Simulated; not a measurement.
# What PBE and CCSD(T) cost for WNH2O3

WNH2O3 has 7 atoms, and is taken here as neutral and with spin multiplicity 2. A run at the CCSD(T)/def2-SVPD level (140 basis functions) took 3.0 min, on 4 threads of an Arm Neoverse V2, building on an earlier run. Every run below took under five minutes.

Neighbour distances: W–O 1.77 to 1.78 Å, W–N 2.02 Å, N–H 1.02 Å. Single points, computed with an electronic-structure code. Settings: unrestricted; no search from other starts; core potential; started from an earlier run. Each run used 4 threads of an Arm Neoverse V2.
- PBE-D4 (def2-TZVPD, 218 functions): 5.5 s; energy −348.73823 hartree
- r²SCAN-D4 (def2-TZVPD, 218 functions): 22 s; energy −348.86910 hartree
- PBE0-D4 (def2-TZVPD, 218 functions): 14 s; energy −348.62990 hartree
- CCSD(T) (def2-SVPD, 140 functions; 4 frozen orbitals): 3.0 min; energy −347.57271 hartree, correlation energy −1.16278 hartree

No ratio to PBE-D4/def2-TZVPD is drawn for r²SCAN-D4/def2-TZVPD, PBE0-D4/def2-TZVPD or CCSD(T)/def2-SVPD, because of different settings or a start from an earlier run. ⟨S²⟩ of the unrestricted determinant reaches 1.12, against 0.75 for a pure spin state.

The CCSD(T)/def2-SVPD run was launched with `dft run in.yaml --threads 4 --pin off --events-out ev --progress --plain --max-ram 3916MiB`.

Each time is the wall time of a single run on a host shared with other jobs, which makes it rough. The program was a development build of December 2026, and later builds may differ in speed. Results belong to these settings; their convergence is not shown here.
